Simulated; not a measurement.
# What PBE and MP2 cost for C2H3NO

C2H3NO (SMILES CN=C=O) has 7 atoms, and is taken here as neutral and with spin multiplicity 1. A geometry optimisation at the MP2/def2-TZVPP level (166 basis functions) needed 46 s, on 2 threads of an AMD EPYC 7R43 (Zen 3). Every run below took under five minutes.

Neighbour distances at the start: C–O 1.19 Å, C–N 1.21 to 1.43 Å, C–H 1.11 Å. Geometry optimisations, run with an electronic-structure code.

| Method | Basis | Energy (hartree) | Dipole (D) | Wall time | Hardware | Notes |
| --- | --- | --- | --- | --- | --- | --- |
| PBE-D4 | def2-SVP (71 functions) | −207.60501 | 2.85 | 5.8 s | 2 threads, AMD EPYC 7R43 (Zen 3) |  |
| r²SCAN-D4 | def2-TZVPP (166 functions) | −207.96442 | 2.85 | 17 s | 4 threads, Arm Neoverse V1 |  |
| HF | 6-31G* (66 functions) | −206.79128 | 3.29 | 5.8 s | 2 threads, AMD EPYC 7R43 (Zen 3) |  |
| B3LYP-D4 | def2-TZVPP (166 functions) | −208.08549 | 2.97 | 14 s | 4 threads, Arm Neoverse V1 |  |
| PBE0-D4 | def2-TZVPP (166 functions) | −207.84054 | 2.94 | 23 s | 2 threads, AMD EPYC 7R43 (Zen 3) |  |
| B2PLYP | def2-TZVPP (166 functions) | −207.91999 | – | 74 s | 4 threads, Intel Xeon at 2.5 GHz (Skylake/Cascade Lake) | 4 frozen orbitals |

No ratio to PBE-D4/def2-SVP is drawn for the higher levels, since the runs differ in hardware or settings.

Neighbour distances at the start: C–O 1.17 Å, C–N 1.19 to 1.43 Å, C–H 1.09 Å. Geometry optimisation, run with an electronic-structure code. Settings: def2-TZVPP (166 functions). MP2 (4 frozen orbitals) took 46 s on 2 threads of an AMD EPYC 7R43 (Zen 3). Result: energy −207.62375 hartree, correlation energy −0.74858 hartree.

The MP2/def2-TZVPP run was launched with `dft run input.yaml --threads 2 --pin off --max-ram 5120MiB --backend cpu --events-out ev --progress --plain --runs-dir out`.

Each time is the wall time of a single run on a shared host, where other jobs can slow it. The times of the program are those of a development build of December 2026. Unless noted, its times include a search for a lower state from other starts. Results belong to these settings; their convergence is not shown here.
